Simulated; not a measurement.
# InAlN2H5F at 2 levels of theory: results, times and hardware

InAlN2H5F has 10 atoms, and is taken here as neutral and with spin multiplicity 3, which need not be its ground state. A run at the PBE0/def2-TZVPD level (258 basis functions) finished in 35 s, on 2 threads of an Intel Xeon Platinum 8259CL (Cascade Lake). Every run below took under a minute.

Neighbour distances include: In–Al 2.93 Å, In–N 2.48 Å, Al–F 1.74 Å, Al–N 1.89 Å. Single point, computed with an electronic-structure code. Settings: def2-TZVPD (258 functions); unrestricted; core potential. PBE0 took 35 s on 2 threads of an Intel Xeon Platinum 8259CL (Cascade Lake). Result: energy −644.76524 hartree.

Another geometry was used too. Neighbour distances include: In–Al 2.98 Å, In–N 2.58 Å, Al–F 1.72 Å, Al–N 1.89 Å. Single point, run with an electronic-structure code. Settings: def2-SVP (111 functions); unrestricted; no search from other starts; core potential. r²SCAN-D4 took 4.2 s on 2 threads of an Intel Xeon Platinum 8259CL (Cascade Lake). Result: energy −644.69905 hartree.

The PBE0/def2-TZVPD run was launched with `dft run input.yaml --threads 2 --pin off --max-ram 4350MiB --events-out events.jsonl --progress --plain --runs-dir runs`.

Times are wall-clock times, each measured once on a host shared with other jobs, which makes it rough. The times of the program are those of a development build of December 2026. Unless noted, its times include a search for a lower state from other starts. The results hold for the settings shown, and need not be converged.
